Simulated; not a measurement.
The cost of calculations on InHOCl2

InHOCl2 has 5 atoms, and is taken here with a charge of −1 and with spin multiplicity 2. A run at the CCSD(T)/def2-SVP level (81 basis functions) finished in 32 s, on 1 thread of an Arm Neoverse V1. Every run below took under a minute.

Neighbour distances: In–Cl 2.51 to 2.53 Å, In–O 2.09 Å, O–H 0.97 Å. Single points, computed with an electronic-structure code. Settings: def2-SVP (81 functions); unrestricted; core potential. Each one ran with 1 thread of an Arm Neoverse V1.

Method   Energy (hartree)  Correlation energy (hartree)  Wall time  Notes
PBE      −1185.72575       –                             3.6 s
SVWN5    −1182.36029       –                             1.9 s
r²SCAN   −1186.16615       –                             12 s
HF       −1183.47236       –                             2.2 s
B3LYP    −1186.27532       –                             6.6 s
PBE0-D4  −1185.80514       –                             6.6 s
ωB97M-V  −1186.06419       –                             30 s
B2PLYP   −1185.54324       –                             6.9 s      15 frozen orbitals
MP2      −1184.00079       −0.52842                      2.3 s      15 frozen orbitals
RPA@PBE  −1184.26441       −0.85010                      6.6 s      15 frozen orbitals
CCSD(T)  −1184.04468       −0.57232                      32 s       15 frozen orbitals

No ratio to PBE is drawn for the higher levels, because of different settings or searches for a lower state. MP2 gives 92 % of the correlation energy of CCSD(T).

The CCSD(T) run was launched with:
    dft run in.yaml --threads 1 --pin off --max-ram 3480MiB --events-out events.jsonl --progress --plain --runs-dir runs

Times are wall-clock times, each measured once on a shared host, where other jobs can slow it. The times of the program are those of a development build of December 2026. Unless noted, its times include a search for a lower state from other starts. The results hold for the settings shown, and need not be converged.
